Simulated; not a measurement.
Timings for AlB2As3: PBE, HSE06 and more

The system is a crystal of composition AlB2As3. A run at the HSE06 level (6 atoms, 6×6×6 k mesh) finished in 1.8 min, on 4 threads of an AMD EPYC 9R45 (Zen 5). Every run below took under five minutes.

Cell: 6 atoms, space group I-4m2, edges of 8.230 Å, angles of 155°, 155° and 35.6°, 16.54 Å³ per atom. Single points with forces, stress and bands on a path, computed with an electronic-structure code. Settings: no spin polarisation. Each run used 4 threads of an AMD EPYC 9R45 (Zen 5).

Method  Basis        k mesh    Gap (eV)  Pressure (GPa)  Largest force (eV/Å)  Wall time  Notes
PBE     PAW, 420 eV  10×10×10  0.63      1.9             0.140                 3.4 s
r²SCAN  PAW, 500 eV  10×10×10  0.90      0.0             0.001                 10 s       also fields on a grid
HSE06   PAW, 420 eV  6×6×6     1.30      −0.6            0.117                 1.8 min
PBE0    PAW, 420 eV  6×6×6     1.97      −0.7            0.111                 1.9 min

No ratio to PBE is drawn for r²SCAN, HSE06 or PBE0, since the runs differ in settings.

Starting cell: 6 atoms, space group I-4m2, edges of 8.285 Å, angles of 155.1°, 155.1° and 35.6°, 16.83 Å³ per atom. Relaxation of cell and atoms, run with an electronic-structure code. Settings: plane waves to 500 eV with PAW; a 10×10×10 k mesh; no spin polarisation. r²SCAN took 21 s on 4 threads of an AMD EPYC 9R45 (Zen 5). Result: relaxed volume 16.54 Å³/atom, gap 0.90 eV.

The HSE06 run was launched with:
    dft run input.yaml --threads 4 --pin off --max-ram 6451MiB --backend cpu --events-out ev --progress --plain --runs-dir out

Times are wall-clock times, each measured once on a shared host, where other jobs can slow it. The times of the program are those of a development build of December 2026. Gaps are read on the k mesh, which can miss the band edges. The results hold for the settings shown, and need not be converged.
